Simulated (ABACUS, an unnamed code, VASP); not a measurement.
# Timings for Ge: PBE, B3LYP and more

The system is a crystal of composition Ge. A relaxation of cell and atoms at the B3LYP level (2 atoms, 6×6×6 k mesh) finished in 4.7 min in the unnamed code, on 2 threads of an Intel Xeon at 2.5 GHz (Skylake/Cascade Lake).

Starting cell: 2 atoms, space group I4_1/amd, edges of 3.900 Å, angles of 97.4°, 97.4° and 138°, 18.52 Å³ per atom. Relaxations of cell and atoms, computed with the unnamed code. Settings: no spin polarisation.

| Method | Basis | k mesh | Relaxed volume (Å³/atom) | Gap (eV) | Wall time | Hardware | Notes |
| --- | --- | --- | --- | --- | --- | --- | --- |
| PBE-D4 | PAW, 420 eV | 11×11×11 | 18.54 | none | 23 s | 2 threads, Intel Xeon at 2.5 GHz (Skylake/Cascade Lake) | also fields on a grid |
| r²SCAN | PAW, 500 eV | 16×16×16 | 18.66 | none | 2.1 min | 1 thread, Intel Xeon at 2.7 GHz |  |
| HF | PAW, 420 eV | 6×6×6 | 19.49 | none | 11 min | 2 threads, Intel Xeon at 2.5 GHz (Skylake/Cascade Lake) |  |
| B3LYP | PAW, 420 eV | 6×6×6 | 20.01 | none | 4.7 min | 2 threads, Intel Xeon at 2.5 GHz (Skylake/Cascade Lake) | also fields on a grid |
| HSE06 | PAW, 420 eV | 6×6×6 | 18.50 | none | 4.3 min | 2 threads, Intel Xeon at 2.5 GHz (Skylake/Cascade Lake) |  |
| PBE0 | PAW, 420 eV | 6×6×6 | 18.45 | none | 3.8 min | 2 threads, Intel Xeon at 2.5 GHz (Skylake/Cascade Lake) | also fields on a grid |

No ratio to PBE-D4 is drawn for the higher levels, since the runs differ in hardware or settings.

Another cell: 2 atoms, space group Imma, edges of 3.914 Å, angles of 100.8°, 94.7° and 136.9°, 19.01 Å³ per atom. Single points with forces and stress, computed with VASP 6.6.1. Settings: plane waves to 520 eV with PAW (Ge_d); no spin polarisation.

| Method | k mesh | Gap (eV) | Pressure (GPa) | Largest force (eV/Å) |
| --- | --- | --- | --- | --- |
| PBEsol | 11×11×11 | none | −2.6 | 0.059 |
| r²SCAN | 11×11×11 | none | −1.5 | 0.090 |
| HF | 6×6×6 | none | 4.1 | 0.245 |
| r²SCAN50 | 6×6×6 | none | −3.8 | 0.061 |

Cell: 2 atoms, space group I4_1/amd, edges of 3.900 Å, angles of 97.4°, 97.4° and 138°, 18.52 Å³ per atom. Single points with forces and stress, computed with ABACUS 3.10.1. Settings: no spin polarisation. Each run used 4 MPI ranks on an Intel Xeon Platinum 8488C (Sapphire Rapids).

| Method | Basis | k mesh | Gap (eV) | Pressure (GPa) |
| --- | --- | --- | --- | --- |
| PBE | PseudoDojo NC SR 0.4.1 PBE standard, 1075 eV | 9×9×9 | none | 3.1 |
| r²SCAN | SG15 ONCV 1.2 PBE, 1238 eV | 7×7×7 | none | −1.8 |

The B3LYP run was launched with `dft run input.yaml --threads 2 --pin off --max-ram 5632MiB --backend cpu --events-out ev --progress --plain --runs-dir out`.

Times are wall-clock times, each measured once on a shared host, where other jobs can slow it. The times of the unnamed code are those of a development build of December 2026. The results hold for the settings shown, and need not be converged.
